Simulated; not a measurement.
# How long does r²SCAN take for C2H5FO3?

C2H5FO3 (SMILES OCOC(O)F) has 11 atoms, and is taken here as neutral and with spin multiplicity 1. A run at the r²SCAN-D4/def2-SVP level (109 basis functions) took 2.9 s, on 2 threads of an Intel Xeon at 2.5 GHz (Skylake/Cascade Lake).

Neighbour distances: C–F 1.40 Å, C–O 1.34 to 1.42 Å, O–H 0.97 Å, C–H 1.10 Å. Single points, run with an electronic-structure code. Hardware for each run: 2 threads of an Intel Xeon at 2.5 GHz (Skylake/Cascade Lake).

| Method | Basis | Energy (hartree) | Wall time | Notes |
| --- | --- | --- | --- | --- |
| r²SCAN-D4 | def2-SVP (109 functions) | −404.22342 | 2.9 s | no search from other starts |
| HF | STO-3G (35 functions) | −397.26403 | 0.43 s |  |

No ratio is drawn from the two times, since the runs differ in settings.

The r²SCAN-D4/def2-SVP run was launched with `dft run input.yaml --threads 2 --pin off --max-ram 4350MiB --events-out events.jsonl --progress --plain --runs-dir runs`.

Times are wall-clock times, each measured once on a host shared with other jobs, which makes it rough. The program was a development build of December 2026, and later builds may differ in speed. Unless noted, its times include a search for a lower state from other starts. Results belong to these settings; their convergence is not shown here.
